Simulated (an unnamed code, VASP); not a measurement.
What PBE and r²SCAN cost for CsK2YF6

The system is a crystal of composition CsK2YF6. A run at the r²SCAN-D3(BJ) level (10 atoms, 3×3×3 k mesh) needed 3.3 min in VASP, with 1 MPI rank on an Intel Xeon 6975P-C (Granite Rapids).

Starting cell: 10 atoms, space group Fm-3m, edges of 6.453 Å, angles of 60°, 19.00 Å³ per atom. Relaxation of cell and atoms, run with the unnamed code. Further output: DOS, Bader charges, populations and fields on a grid. Settings: plane waves to 420 eV with PAW; a 5×5×5 k mesh; no spin polarisation; started from an earlier run; PBE. Result: relaxed volume 24.62 Å³/atom, gap 5.11 eV.

Another cell: 10 atoms, space group Fm-3m, edges of 7.128 Å, angles of 60°, 25.61 Å³ per atom. Single point with forces and stress, run with VASP 6.6.1. Settings: plane waves to 520 eV with PAW (Cs_sv, F, K_sv, Y_sv); a 3×3×3 k mesh; no spin polarisation. r²SCAN-D3(BJ) took 3.3 min with 1 MPI rank on an Intel Xeon 6975P-C (Granite Rapids). Result: gap 5.84 eV, pressure −2.0 GPa, largest force 0.018 eV/Å.

The time of r²SCAN-D3(BJ) includes a first step with PBE, which took 53 s. A busy host probably lengthened the run of r²SCAN-D3(BJ).

Each step of the r²SCAN-D3(BJ) run was launched with:
    mpirun -np 1 vasp_std > vasp.out

Times are wall-clock times, each measured once on a host shared with other jobs, which makes it rough. Gaps are read on the k mesh, which can miss the band edges. Results belong to these settings; their convergence is not shown here.
